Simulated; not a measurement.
# The cost of calculations on NHO4

NHO4 (SMILES O=[N+]([O-])OO) has 6 atoms, and is taken here as neutral and with spin multiplicity 1. A geometry optimisation at the B3LYP-D4/def2-TZVPP level (169 basis functions) needed 47 s, on 4 threads of an Intel Xeon at 2.5 GHz (Skylake/Cascade Lake). Every run below took under five minutes.

Neighbour distances at the start: O–O 1.42 Å, N–O 1.20 to 1.48 Å, O–H 1.00 Å. Geometry optimisations, computed with an electronic-structure code.

| Method | Basis | Energy (hartree) | Dipole (D) | Wall time | Hardware |
| --- | --- | --- | --- | --- | --- |
| PBE-D4 | def2-SVP (75 functions) | −355.42718 | 1.09 | 14 s | 2 threads, Intel Xeon at 2.5 GHz (Skylake/Cascade Lake) |
| r²SCAN-D4 | def2-TZVPP (169 functions) | −356.02425 | 1.11 | 49 s | 4 threads, Intel Xeon at 2.5 GHz (Skylake/Cascade Lake) |
| HF | 6-31G* (77 functions) | −354.19333 | 2.65 | 79 s | 2 threads, Intel Xeon at 2.5 GHz (Skylake/Cascade Lake) |
| B3LYP-D4 | def2-TZVPP (169 functions) | −356.18027 | 1.16 | 47 s | 4 threads, Intel Xeon at 2.5 GHz (Skylake/Cascade Lake) |
| PBE0-D4 | def2-TZVPP (169 functions) | −355.81183 | 1.13 | 27 s | 4 threads, Intel Xeon at 2.5 GHz (Skylake/Cascade Lake) |

No ratio to PBE-D4/def2-SVP is drawn for r²SCAN-D4/def2-TZVPP, B3LYP-D4/def2-TZVPP or PBE0-D4/def2-TZVPP, since the runs differ in hardware and settings.

The B3LYP-D4/def2-TZVPP run was launched with `dft run input.yaml --threads 4 --pin off --max-ram 10240MiB --backend cpu --events-out ev --progress --plain --runs-dir out`.

Times are wall-clock times, each measured once on a host shared with other jobs, which makes it rough. The program was a development build of December 2026, and later builds may differ in speed. Unless noted, its times include a search for a lower state from other starts. The results hold for the settings shown, and need not be converged.
